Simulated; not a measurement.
# B8H5 at 6 levels of theory: results, times and hardware

B8H5 has 13 atoms, and is taken here with a charge of +1 and with spin multiplicity 1. A run at the CCSD(T)/def2-TZVP level (278 basis functions) took 12 min, on 4 threads of an Arm Neoverse V2, building on an earlier run.

Neighbour distances: B–B 1.53 to 1.91 Å, B–H 1.20 to 1.43 Å. Single points, run with an electronic-structure code. Settings: def2-TZVP (278 functions); no search from other starts; started from an earlier run. Each one ran with 4 threads of an Arm Neoverse V2.

| Method | Energy (hartree) | Correlation energy (hartree) | HOMO–LUMO gap (eV) | Wall time | Notes |
| --- | --- | --- | --- | --- | --- |
| LDA | −199.22319 | – | 2.04 | 1.7 s |  |
| PBE-D4 | −201.16032 | – | 2.10 | 3.4 s | also forces |
| r²SCAN-D4 | −201.34798 | – | 2.40 | 5.5 s |  |
| CAM-B3LYP-D4 | −201.30255 | – | 5.96 | 4.5 s |  |
| PBE0-D4 | −201.19998 | – | 3.77 | 3.9 s |  |
| CCSD(T) | −200.88468 | −0.87836 | – | 12 min | 8 frozen orbitals |

No ratio to PBE-D4 is drawn for the higher levels, since the runs differ in settings.

The CCSD(T) run was launched with `dft run in.yaml --threads 4 --pin off --events-out ev --progress --plain --max-ram 4787MiB`.

Times are wall-clock times, each measured once on a shared host, where other jobs can slow it. The times of the program are those of a development build of December 2026. Results belong to these settings; their convergence is not shown here.
